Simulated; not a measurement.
CHOSi: results and run times by method

CHOSi has 4 atoms, and is taken here as neutral and with spin multiplicity 6, which need not be its ground state. A run at the CCSD(T)/def2-QZVPP level (214 basis functions) needed 3.3 min, on 4 threads of an Arm Neoverse V2.

Neighbour distances: Si–O 1.53 Å, Si–C 1.82 Å, C–H 1.08 Å. Single points, computed with an electronic-structure code.

Method           Basis                       Energy (hartree)  Correlation energy (hartree)  Wall time  Hardware                                            Notes
LDA              cc-pVDZ (51 functions)      −400.96789        –                             4.2 s      1 thread, Arm Neoverse N1                           unrestricted
PBE              cc-pVDZ (51 functions)      −402.78044        –                             9.5 s      1 thread, Arm Neoverse N1                           unrestricted
r²SCAN           cc-pVDZ (51 functions)      −402.99279        –                             23 s       1 thread, Arm Neoverse N1                           unrestricted
HF               cc-pVDZ (51 functions)      −402.00662        –                             2.2 s      1 thread, Arm Neoverse N1                           unrestricted
B3LYP            cc-pVDZ (51 functions)      −403.07857        –                             8.5 s      1 thread, Arm Neoverse N1                           unrestricted
PBE0             cc-pVDZ (51 functions)      −402.82302        –                             9.5 s      1 thread, Arm Neoverse N1                           unrestricted
ωB97M-V          cc-pVDZ (51 functions)      −403.00092        –                             37 s       1 thread, Arm Neoverse N1                           unrestricted
B2PLYP           cc-pVDZ (51 functions)      −402.83386        –                             11 s       1 thread, Arm Neoverse N1                           7 frozen orbitals; unrestricted
MP2              cc-pVDZ (51 functions)      −402.28251        −0.27588                      3.2 s      1 thread, Arm Neoverse N1                           no frozen orbitals; unrestricted
RPA@PBE          cc-pVDZ (51 functions)      −402.47111        −0.49131                      17 s       1 thread, Arm Neoverse N1                           7 frozen orbitals; unrestricted
MRCISD+Q(13,11)  cc-pVDZ (51 functions)      −402.31288        –                             93 s       1 thread, Arm Neoverse N1                           frozen core; restricted open-shell
CCSD(T)          cc-pVDZ (51 functions)      −402.31507        −0.30845                      11 s       1 thread, Arm Neoverse N1                           7 frozen orbitals; unrestricted
CCSD(T)          cc-pVTZ (108 functions)     −402.46687        −0.39528                      9.0 s      1 × NVIDIA H100 + 2 threads, AMD EPYC 7R13 (Zen 3)  7 frozen orbitals; unrestricted; also forces
CCSD(T)          def2-QZVPP (214 functions)  −402.51434        −0.42278                      3.3 min    4 threads, Arm Neoverse V2                          7 frozen orbitals; unrestricted
CCSDT(Q)         cc-pVDZ (51 functions)      −402.31676        −0.31013                      2.2 min    1 thread, Arm Neoverse N1                           7 frozen orbitals; unrestricted

No ratio to PBE/cc-pVDZ is drawn for the higher levels, because of different hardware or settings or searches for a lower state. CCSDT(Q)/cc-pVDZ lies 1.69 millihartree below CCSD(T)/cc-pVDZ.

The CCSD(T)/def2-QZVPP run was launched with:
    dft run in.yaml --threads 4 --pin off --events-out ev --progress --plain --max-ram 9574MiB

Each time is the wall time of a single run on a shared host, where other jobs can slow it. Other jobs may have used the GPU too. The times of the program are those of a development build of December 2026. Unless noted, its times include a search for a lower state from other starts. Results belong to these settings; their convergence is not shown here.
